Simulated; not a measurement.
Timings for C2H5NSi: PBE, CCSD(T) and more

C2H5NSi (SMILES N[SiH]1C=C1) has 9 atoms, and is taken here as neutral and with spin multiplicity 1. A run at the CCSD(T)/def2-TZVPP level (205 basis functions) needed 75 s, on 2 threads of an Arm Neoverse V1. Every run below took under five minutes.

Neighbour distances include: Si–N 1.70 Å, Si–C 1.79 Å, C–C 1.35 Å, Si–H 1.48 Å. Single points, run with an electronic-structure code. Settings: def2-TZVPP (205 functions). Each one ran with 2 threads of an Arm Neoverse V1.

Method     Energy (hartree)  Correlation energy (hartree)  HOMO–LUMO gap (eV)  Wall time  Notes
PBE-D4     −423.17069        –                             –                   2.6 s
r²SCAN-D4  −423.38488        –                             –                   4.4 s
B3LYP-D4   −423.52336        –                             –                   2.8 s
PBE0-D4    −423.21059        –                             6.59                3.5 s
ωB97M-V    −423.41176        –                             –                   10 s
CCSD(T)    −422.76058        −0.70396                      –                   75 s       8 frozen orbitals

On like hardware and at like settings, r²SCAN-D4 took about 1.7 times as long as PBE-D4, ωB97M-V about 3.8 times and CCSD(T) about 29 times.

The CCSD(T) run was launched with:
    dft run in.yaml --threads 2 --pin off --events-out ev --progress --plain --max-ram 4352MiB

Times are wall-clock times, each measured once on a host shared with other jobs, which makes it rough. The times of the program are those of a development build of December 2026. Unless noted, its times include a search for a lower state from other starts. Results belong to these settings; their convergence is not shown here.
